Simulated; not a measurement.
# Timings for Sr2CuTeO6: PBE and r²SCAN

The system is a crystal of composition Sr2CuTeO6. A run at the r²SCAN level (10 atoms, 4×4×4 k mesh) needed 22 s, on 1 thread of an Arm Neoverse V1.

Starting cell: 10 atoms, space group I4/m, edges of 5.715 Å, angles of 123.3°, 123.3° and 84.4°, 12.49 Å³ per atom. Relaxation at fixed volume, computed with an electronic-structure code. Further output: populations. Settings: plane waves to 420 eV with PAW; a 6×6×6 k mesh; spin-polarised; started from an earlier run. PBE+U (U = 4 eV on Cu) took 18 s on 8 threads of an Intel Xeon 6975P-C (Granite Rapids). Result: gap 1.18 eV, net moment 1.00 μB.

Another cell: 10 atoms, space group I4/m, edges of 5.493, 5.493 and 5.781 Å, angles of 61.6°, 61.6° and 90°, 12.92 Å³ per atom. Single point with forces and stress, run with an electronic-structure code. Settings: plane waves to 500 eV with PAW; a 4×4×4 k mesh; no spin polarisation. r²SCAN took 22 s on 1 thread of an Arm Neoverse V1. Result: no gap, pressure −2.7 GPa, largest force 0.841 eV/Å.

The forces show that the atoms are well away from equilibrium.

The r²SCAN run was launched with `dft run input.yaml --threads 1 --pin off --max-ram 2560MiB --backend cpu --events-out ev --progress --plain --runs-dir out`.

Each time is the wall time of a single run on a shared host, where other jobs can slow it. The program was a development build of December 2026, and later builds may differ in speed. Gaps are read on the k mesh, which can miss the band edges. Results belong to these settings; their convergence is not shown here.
